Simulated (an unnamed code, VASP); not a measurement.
# What PBEsol and HSE06 cost for NbAs

The system is a crystal of composition NbAs. A run at the HSE06 level (2 atoms, 6×6×6 k mesh) needed 3.4 min in the unnamed code, on 1 thread of an Intel Xeon at 2.7 GHz.

Cell: 2 atoms, space group F-43m, edges of 4.062 Å, angles of 60°, 23.70 Å³ per atom. Single points with forces and stress, run with the unnamed code.
- PBEsol (plane waves to 420 eV with PAW; 12×12×12 mesh; no spin polarisation): 3.2 s on 1 thread of a virtual AMD Turin (Zen 5); no gap, pressure 0.0 GPa
- r²SCAN (plane waves to 500 eV with PAW; 12×12×12 mesh; no spin polarisation): 12 s on 1 thread of an Intel Xeon at 2.7 GHz; no gap, pressure 2.3 GPa
- HSE06 (plane waves to 420 eV with PAW; 6×6×6 mesh; spin-polarised; also populations and fields on a grid): 3.4 min on 1 thread of an Intel Xeon at 2.7 GHz; no gap, pressure 3.9 GPa, net moment 1.25 μB

No ratio to PBEsol is drawn for r²SCAN or HSE06, since the runs differ in hardware and settings.

Starting cell: 2 atoms, space group F-43m, edges of 4.138 Å, angles of 60°, 25.05 Å³ per atom. Relaxation of cell and atoms, run with VASP 6.6.1. Settings: plane waves to 600 eV with PAW (As, Nb_sv); a 12×12×12 k mesh; no spin polarisation; r²SCAN. Result: relaxed volume 24.23 Å³/atom, no gap.

The HSE06 run was launched with `dft run input.yaml --threads 1 --pin off --max-ram 2560MiB --backend cpu --events-out ev --progress --plain --runs-dir out`.

Each time is the wall time of a single run on a host shared with other jobs, which makes it rough. The times of the unnamed code are those of a development build of December 2026. Some runs may not have reached the lowest state. Results belong to these settings; their convergence is not shown here.
